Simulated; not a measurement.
The cost of calculations on Mg2H2

Mg2H2 has 4 atoms, and is taken here as neutral and with spin multiplicity 5, which need not be its ground state. A run at the CCSD(T)/def2-TZVPP level (92 basis functions) finished in 8.5 s, on 4 threads of an Arm Neoverse V1, building on an earlier run. Every run below took under ten seconds.

Neighbour distances: Mg–Mg 2.84 Å, Mg–H 1.86 Å. No bond of normal length joins Mg2H and H, which come within 4.84 Å. Single points, run with an electronic-structure code. Settings: unrestricted; no search from other starts. Hardware for each run: 4 threads of an Arm Neoverse V1.

Method      Basis                      Energy (hartree)  Correlation energy (hartree)  Wall time  Notes
BLYP-D4     def2-TZVP (76 functions)   −401.14789        –                             1.2 s      started from an earlier run
PBE-D4      def2-TZVP (76 functions)   −400.89679        –                             1.4 s      started from an earlier run
r²SCAN-D4   def2-TZVP (76 functions)   −401.09688        –                             2.8 s      started from an earlier run
HF          STO-3G (20 functions)      −394.90355        –                             0.10 s
HSE06-D4    def2-TZVP (76 functions)   −400.92511        –                             1.8 s      started from an earlier run
r²SCAN0-D4  def2-TZVP (76 functions)   −401.08494        –                             2.8 s      started from an earlier run
ωB97X-V     def2-TZVP (76 functions)   −401.05874        –                             7.0 s      started from an earlier run
B2PLYP      def2-TZVP (76 functions)   −400.99845        –                             2.9 s      2 frozen orbitals; started from an earlier run
MP2         def2-TZVP (76 functions)   −400.58516        −0.35907                      0.40 s     2 frozen orbitals; started from an earlier run
RPA@PBE     def2-TZVP (76 functions)   −400.82350        −0.62223                      1.6 s      2 frozen orbitals; started from an earlier run
CCSD(T)     def2-TZVPP (92 functions)  −400.61685        −0.39027                      8.5 s      2 frozen orbitals; started from an earlier run

No ratio to PBE-D4/def2-TZVP is drawn for the higher levels, because of different settings or a start from an earlier run.

The CCSD(T)/def2-TZVPP run was launched with:
    dft run in.yaml --threads 4 --pin off --events-out ev --progress --plain --max-ram 3916MiB

Times are wall-clock times, each measured once on a host shared with other jobs, which makes it rough. The times of the program are those of a development build of December 2026. The results hold for the settings shown, and need not be converged.
